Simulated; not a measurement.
# What r²SCAN and CCSD(T) cost for C3H10SSi

C3H10SSi (SMILES CC([SiH3])CS) has 15 atoms, and is taken here as neutral and with spin multiplicity 1. A run at the CCSD(T)/def2-SVP level (128 basis functions) finished in 42 s, on 2 threads of an Intel Xeon at 2.5 GHz (Skylake/Cascade Lake).

Neighbour distances include: C–S 1.84 Å, Si–C 1.91 Å, C–C 1.54 Å, S–H 1.36 Å. Single points, run with an electronic-structure code. Each one ran with 2 threads of an Intel Xeon at 2.5 GHz (Skylake/Cascade Lake).
- MP2 (def2-TZVPP, 317 functions; 13 frozen orbitals): 37 s; energy −806.78683 hartree, correlation energy −0.84117 hartree
- CCSD(T) (def2-SVP, 128 functions; 13 frozen orbitals): 42 s; energy −806.35222 hartree, correlation energy −0.77466 hartree

No ratio is drawn from the two times, since the runs differ in settings.

Another geometry was used too. Neighbour distances include: C–S 1.83 Å, Si–C 1.91 Å, C–C 1.52 to 1.53 Å, S–H 1.33 Å. Single point, run with an electronic-structure code. Settings: def2-SVP (128 functions); no search from other starts. r²SCAN-D4 took 8.1 s on 2 threads of an Intel Xeon at 2.5 GHz (Skylake/Cascade Lake). Result: energy −807.57818 hartree, HOMO–LUMO gap 5.85 eV.

The CCSD(T)/def2-SVP run was launched with `dft run input.yaml --threads 2 --pin off --max-ram 5220MiB --events-out events.jsonl --progress --plain --runs-dir runs`.

Each time is the wall time of a single run on a host shared with other jobs, which makes it rough. The program was a development build of December 2026, and later builds may differ in speed. Unless noted, its times include a search for a lower state from other starts. The results hold for the settings shown, and need not be converged.
